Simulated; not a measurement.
# How long does MP2 take for CH3Cl2FMoOS?

CH3Cl2FMoOS has 10 atoms, and is taken here with a charge of +1 and with spin multiplicity 2. A run at the MP2/def2-QZVPP level (552 basis functions) took 69 s, on one NVIDIA H100 GPU and 2 threads of an AMD EPYC 7R13 (Zen 3). Every run below took under five minutes.

Neighbour distances include: Mo–Cl 2.28 to 2.30 Å, Mo–S 2.07 Å, Mo–F 1.86 Å, Mo–O 1.83 Å. Single points, run with an electronic-structure code. Settings: unrestricted; core potential. Each one ran with one NVIDIA H100 GPU and 2 threads of an AMD EPYC 7R13 (Zen 3).

| Method | Basis | Energy (hartree) | Correlation energy (hartree) | Wall time | Notes |
| --- | --- | --- | --- | --- | --- |
| PBE-D4 | def2-TZVPP (317 functions) | −1601.06125 | – | 14 s |  |
| r²SCAN-D4 | def2-TZVPP (317 functions) | −1601.62995 | – | 15 s |  |
| B3LYP-D4 | def2-TZVPP (317 functions) | −1601.83509 | – | 15 s |  |
| PBE0-D4 | def2-TZVPP (317 functions) | −1601.07100 | – | 10 s |  |
| ωB97M-V | def2-TZVPP (317 functions) | −1601.48818 | – | 29 s |  |
| B2PLYP | def2-TZVPP (317 functions) | −1601.14404 | – | 19 s | 18 frozen orbitals |
| MP2 | def2-QZVPP (552 functions) | −1599.74620 | −1.82971 | 69 s | 18 frozen orbitals |

No ratio to PBE-D4/def2-TZVPP is drawn for the higher levels, because of different settings or searches for a lower state. ⟨S²⟩ of the unrestricted determinant reaches 2.16, against 0.75 for a pure spin state.

The MP2/def2-QZVPP run was launched with `dft run in.yaml --threads 2 --pin off --events-out ev --progress --plain --max-ram 32768MiB --backend cuda --devices 0, --max-vram 18GiB`.

Each time is the wall time of a single run on a shared host, where other jobs can slow it. Other jobs may have used the GPU too. The program was a development build of December 2026, and later builds may differ in speed. Unless noted, its times include a search for a lower state from other starts. The results hold for the settings shown, and need not be converged.
